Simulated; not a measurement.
The cost of calculations on IBr2

The system is a crystal of composition IBr2. A relaxation of cell and atoms at the r²SCAN level (6 atoms, 6×6×8 k mesh) needed 4.1 min, on 1 thread of an Arm Neoverse V1. Every run below took under ten minutes.

Starting cell: 6 atoms, space group P4_2/mnm, edges of 7.446, 7.446 and 4.856 Å, angles of 90°, 44.88 Å³ per atom. Relaxations of cell and atoms, run with an electronic-structure code. Settings: a 6×6×8 k mesh; no spin polarisation. Each one ran with 1 thread of an Arm Neoverse V1.

Method  Basis        Relaxed volume (Å³/atom)  Gap (eV)  Wall time
PBE     PAW, 420 eV  42.20                     none      9.1 min
r²SCAN  PAW, 500 eV  43.62                     none      4.1 min

No ratio is drawn from the two times, since the runs differ in settings.

The r²SCAN run was launched with:
    dft run input.yaml --threads 1 --pin off --max-ram 2560MiB --backend cpu --events-out ev --progress --plain --runs-dir out

Times are wall-clock times, each measured once on a shared host, where other jobs can slow it. The program was a development build of December 2026, and later builds may differ in speed. The results hold for the settings shown, and need not be converged.
